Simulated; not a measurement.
# How long does PBE0 take for CH5BeNS?

CH5BeNS (SMILES C[S][Be][NH2]) has 9 atoms, and is taken here as neutral and with spin multiplicity 3, which need not be its ground state. A run at the PBE0/def2-TZVPD level (187 basis functions) finished in 17 s, on 2 threads of an AMD EPYC 7R43 (Zen 3). Every run below took under a minute.

Neighbour distances include: C–S 1.83 Å, Be–S 1.90 Å, Be–N 1.50 Å, N–H 1.01 Å. Single point, run with an electronic-structure code. Settings: def2-TZVPD (187 functions); unrestricted. PBE0 took 17 s on 2 threads of an AMD EPYC 7R43 (Zen 3). Result: energy −508.47950 hartree.

Another geometry was used too. Neighbour distances include: C–S 1.83 Å, Be–S 1.92 Å, Be–N 1.50 Å, N–H 1.01 Å. Single point, run with an electronic-structure code. Settings: def2-SVP (80 functions); unrestricted; no search from other starts. r²SCAN-D4 took 3.6 s on 2 threads of an AMD EPYC 7R43 (Zen 3). Result: energy −508.38733 hartree.

The PBE0/def2-TZVPD run was launched with `dft run input.yaml --threads 2 --pin off --max-ram 4350MiB --events-out events.jsonl --progress --plain --runs-dir runs`.

Each time is the wall time of a single run on a host shared with other jobs, which makes it rough. The times of the program are those of a development build of December 2026. Unless noted, its times include a search for a lower state from other starts. Results belong to these settings; their convergence is not shown here.
